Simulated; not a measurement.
# Si23O47I: results and run times by method

The system is a supercell of composition Si23O47I. A run at the HSE06 level (71 atoms, 1×1×1 shifted k mesh) took 8.7 min, on 7 threads of an Arm Neoverse V2.

Starting cell: 71 atoms, edges of 9.902, 9.902 and 10.886 Å, angles of 90°, 90° and 120°, 13.02 Å³ per atom. Relaxation of the atoms, run with an electronic-structure code. Further output: populations. Settings: plane waves to 420 eV with PAW; a 1×1×1 shifted k mesh; spin-polarised; symmetry off. PBEsol took 10 min on 7 threads of an Arm Neoverse V2. Result: gap 0.73 eV, net moment 1.00 μB.

Cell: 71 atoms, edges of 9.902, 9.902 and 10.886 Å, angles of 90°, 90° and 120°, 13.02 Å³ per atom. Its atoms' positions may differ from those above. Single point with forces, populations and analysis of states, computed with an electronic-structure code. Settings: plane waves to 420 eV with PAW; a 1×1×1 shifted k mesh; spin-polarised; symmetry off. HSE06 took 8.7 min on 7 threads of an Arm Neoverse V2. Result: gap 2.09 eV, largest force 0.863 eV/Å, net moment 1.00 μB.

The forces show that the atoms are well away from equilibrium.

The HSE06 run was launched with `dft run in.yaml --threads 7 --pin off --max-ram 13300MiB --runs-dir r --events-out ev --progress --plain`.

Each time is the wall time of a single run on a shared host, where other jobs can slow it. The program was a development build of December 2026, and later builds may differ in speed. With spin, its times can include a search for a lower state. Gaps lie between the cell's highest filled and lowest empty level on the k mesh. The 1×1×1 mesh is coarse, and a denser one would cost more. Some runs may not have reached the lowest state. The results hold for the settings shown, and need not be converged.
